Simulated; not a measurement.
# GePNHF2: results and run times by method

GePNHF2 (SMILES F[P]1[NH][Ge]1[F]) has 6 atoms, and is taken here as neutral and with spin multiplicity 2. A run at the r²SCAN-D4/def2-SVP level (97 basis functions) took 1.7 s, on 2 threads of an Intel Xeon 6975P-C (Granite Rapids). Every run below took under ten seconds.

Neighbour distances include: Ge–P 2.62 Å, Ge–F 1.83 Å, Ge–N 2.00 Å, P–F 1.66 Å. Single points, computed with an electronic-structure code. Settings: unrestricted. Each one ran with 2 threads of an Intel Xeon 6975P-C (Granite Rapids).
- r²SCAN-D4 (def2-SVP, 97 functions; no search from other starts): 1.7 s; energy −2672.72342 hartree
- HF (STO-3G, 43 functions): 0.48 s; energy −2639.00740 hartree

No cost ratio is given, since the runs differ in settings.

The r²SCAN-D4/def2-SVP run was launched with `dft run input.yaml --threads 2 --pin off --max-ram 4350MiB --events-out events.jsonl --progress --plain --runs-dir runs`.

Times are wall-clock times, each measured once on a shared host, where other jobs can slow it. The program was a development build of December 2026, and later builds may differ in speed. Unless noted, its times include a search for a lower state from other starts. Results belong to these settings; their convergence is not shown here.
